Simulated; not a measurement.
What PBE and PBE0 cost for Ga6Sb5H18

Ga6Sb5H18 has 29 atoms, and is taken here with a charge of −1 and with spin multiplicity 3, which need not be its ground state. A run at the PBE0-D4/def2-TZVP level (646 basis functions) finished in 16 s, on one NVIDIA H100 GPU and 2 threads of an AMD EPYC 7R13 (Zen 3). Every run below took under a minute.

Neighbour distances: Ga–Sb 2.65 to 2.74 Å, Sb–H 1.72 to 1.73 Å, Ga–H 1.58 to 1.59 Å. Single points, run with an electronic-structure code. Settings: def2-TZVP (646 functions); unrestricted; no search from other starts; density fitting; core potential. Hardware for each run: one NVIDIA H100 GPU and 2 threads of an AMD EPYC 7R13 (Zen 3).

Method   Energy (hartree)  Wall time  Notes
PBE-D4   −12759.59037      13 s       started from an earlier run
PBE0-D4  −12759.89131      16 s

No ratio is drawn from the two times, since the runs differ in settings. The highest filled level lies above zero in at least one run, where the extra charge is then held only by the finite basis.

The PBE0-D4 run was launched with:
    dft run in.yaml --threads 2 --pin off --events-out ev --progress --plain --max-ram 32768MiB --backend cuda --devices 0, --max-vram 18GiB

Each time is the wall time of a single run on a shared host, where other jobs can slow it. Other jobs may have used the GPU too. The times of the program are those of a development build of December 2026. Results belong to these settings; their convergence is not shown here.
